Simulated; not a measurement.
# Timings for BSiPNH8: HF and r²SCAN

BSiPNH8 (SMILES B[NH+]([SiH3])P) has 12 atoms, and is taken here with a charge of +1 and with spin multiplicity 1. A run at the r²SCAN-D4/def2-SVP level (104 basis functions) took 1.7 s, on 2 threads of an Intel Xeon Platinum 8259CL (Cascade Lake). Every run below took under ten seconds.

Neighbour distances include: P–N 1.86 Å, Si–N 1.94 Å, B–N 1.46 Å, P–H 1.40 to 1.41 Å. Single points, computed with an electronic-structure code. Each run used 2 threads of an Intel Xeon Platinum 8259CL (Cascade Lake).
- r²SCAN-D4 (def2-SVP, 104 functions; no search from other starts): 1.7 s; energy −714.62181 hartree, HOMO–LUMO gap 4.82 eV
- HF (STO-3G, 36 functions): 0.24 s; energy −705.17811 hartree

No cost ratio is given, since the runs differ in settings.

The r²SCAN-D4/def2-SVP run was launched with `dft run input.yaml --threads 2 --pin off --max-ram 4350MiB --events-out events.jsonl --progress --plain --runs-dir runs`.

Each time is the wall time of a single run on a host shared with other jobs, which makes it rough. The program was a development build of December 2026, and later builds may differ in speed. Unless noted, its times include a search for a lower state from other starts. Results belong to these settings; their convergence is not shown here.
